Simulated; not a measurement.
# CH4FGaOS at 11 levels of theory: results, times and hardware

CH4FGaOS (SMILES C[O][Ga]([F])[SH]) has 9 atoms, and is taken here as neutral and with spin multiplicity 1. A run at the CCSD(T)/def2-TZVPP level (239 basis functions) needed 3.2 s, on one NVIDIA H100 GPU and 2 threads of an AMD EPYC 7R13 (Zen 3). Every run below took under a minute.

Neighbour distances include: Ga–S 2.17 Å, Ga–F 1.75 Å, Ga–O 1.76 Å, C–O 1.41 Å. Single points, run with an electronic-structure code.

| Method | Basis | Energy (hartree) | Correlation energy (hartree) | HOMO–LUMO gap (eV) | Dipole (D) | Wall time | Hardware | Notes |
| --- | --- | --- | --- | --- | --- | --- | --- | --- |
| BLYP-D4 | def2-TZVPP (239 functions) | −2538.87498 | – | 4.45 | – | 2.7 s | 2 threads, AMD EPYC 7R13 (Zen 3) |  |
| revPBE-D4 | def2-TZVPP (239 functions) | −2538.56394 | – | 4.62 | – | 2.7 s | 2 threads, AMD EPYC 7R13 (Zen 3) |  |
| B97M-V | def2-TZVPP (239 functions) | −2538.30207 | – | 5.11 | – | 12 s | 2 threads, AMD EPYC 7R13 (Zen 3) |  |
| r²SCAN-D4 | def2-TZVPP (239 functions) | −2538.69685 | – | 5.16 | 1.62 | 6.0 s | 2 threads, AMD EPYC 7R13 (Zen 3) | also forces |
| B3LYP-D3(BJ) | def2-TZVPP (239 functions) | −2538.91380 | – | – | – | 3.7 s | 2 threads, AMD EPYC 7R13 (Zen 3) |  |
| HSE06-D4 | def2-TZVPP (239 functions) | −2538.20339 | – | 6.13 | – | 4.9 s | 2 threads, AMD EPYC 7R13 (Zen 3) |  |
| PBE0-D4 | def2-TZVPP (239 functions) | −2538.22115 | – | 6.90 | – | 4.6 s | 2 threads, AMD EPYC 7R13 (Zen 3) |  |
| PBE-QIDH | def2-TZVPP (239 functions) | −2537.77009 | – | – | – | 8.0 s | 2 threads, AMD EPYC 7R13 (Zen 3) | 17 frozen orbitals |
| MP2 | def2-QZVPP (450 functions) | −2536.92914 | −1.37665 | – | – | 3.7 s | 1 × NVIDIA H100 + 2 threads, AMD EPYC 7R13 (Zen 3) | 17 frozen orbitals |
| RPA@PBE | def2-TZVPP (239 functions) | −2537.06331 | −1.65750 | – | – | 11 s | 2 threads, AMD EPYC 7R13 (Zen 3) | 17 frozen orbitals |
| CCSD(T) | def2-TZVPP (239 functions) | −2536.61426 | −1.12386 | – | – | 3.2 s | 1 × NVIDIA H100 + 2 threads, AMD EPYC 7R13 (Zen 3) | 17 frozen orbitals |

At the same numerical settings on the same kind of machine, B97M-V/def2-TZVPP took about 4.5 times as long as BLYP-D4/def2-TZVPP, PBE0-D4/def2-TZVPP about 1.7 times and PBE-QIDH/def2-TZVPP about 3.0 times. No ratio to BLYP-D4/def2-TZVPP is drawn for some of the others, because of different hardware or settings or possibly different loads on the hosts.

The CCSD(T)/def2-TZVPP run was launched with `dft run in.yaml --threads 2 --pin off --events-out ev --progress --plain --max-ram 22528MiB --backend cuda --devices 0, --max-vram 18GiB`.

Times are wall-clock times, each measured once on a shared host, where other jobs can slow it. Other jobs may have used the GPU too. The times of the program are those of a development build of December 2026. Unless noted, its times include a search for a lower state from other starts. The results hold for the settings shown, and need not be converged.
